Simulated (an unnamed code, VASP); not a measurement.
# The cost of calculations on VPO5

The system is a crystal of composition VPO5. A run at the r²SCAN level (14 atoms, 5×5×4 k mesh) took 81 s in the unnamed code, on 1 thread of an Arm Neoverse V2.

Cell: 14 atoms, space group Cc, edges of 5.012, 5.012 and 7.232 Å, angles of 109.1°, 109.1° and 87.6°, 11.56 Å³ per atom. Single points with forces and stress, computed with the unnamed code. Settings: no spin polarisation.

| Method | Basis | k mesh | Gap (eV) | Pressure (GPa) | Largest force (eV/Å) | Wall time | Hardware | Notes |
| --- | --- | --- | --- | --- | --- | --- | --- | --- |
| PBE | PAW, 420 eV | 5×5×4 | 1.71 | 5.8 | 0.686 | 46 s | 1 thread, Arm Neoverse V2 | also populations and field gradients |
| PBEsol | PAW, 420 eV | 4×4×4 | 1.67 | 0.9 | 0.752 | 11 s | 8 threads, Intel Xeon at 2.5 GHz (Skylake/Cascade Lake) |  |
| r²SCAN | PAW, 500 eV | 5×5×4 | 1.97 | −0.6 | 1.045 | 81 s | 1 thread, Arm Neoverse V2 | also populations and field gradients |

No ratio to PBE is drawn for r²SCAN, since the runs differ in settings. The forces show that the atoms are well away from equilibrium.

Another cell: 14 atoms, space group Cc, edges of 5.183, 5.183 and 7.510 Å, angles of 105.3°, 105.3° and 97.1°, 13.12 Å³ per atom. Single point with forces, stress and field gradients, computed with VASP 6.6.1. Settings: plane waves to 520 eV with PAW (O, P, V_sv); a 4×4×3 k mesh; no spin polarisation; r²SCAN. Result: gap 1.92 eV, pressure −7.8 GPa, largest force 1.446 eV/Å.

The forces show that the atoms are well away from equilibrium.

The r²SCAN (unnamed code) run was launched with `dft run input.yaml --threads 1 --pin off --max-ram 2560MiB --backend cpu --events-out ev --progress --plain --runs-dir out`.

Times are wall-clock times, each measured once on a host shared with other jobs, which makes it rough. The unnamed code was a development build of December 2026, and later builds may differ in speed. Gaps are read on the k mesh, which can miss the band edges. Results belong to these settings; their convergence is not shown here.
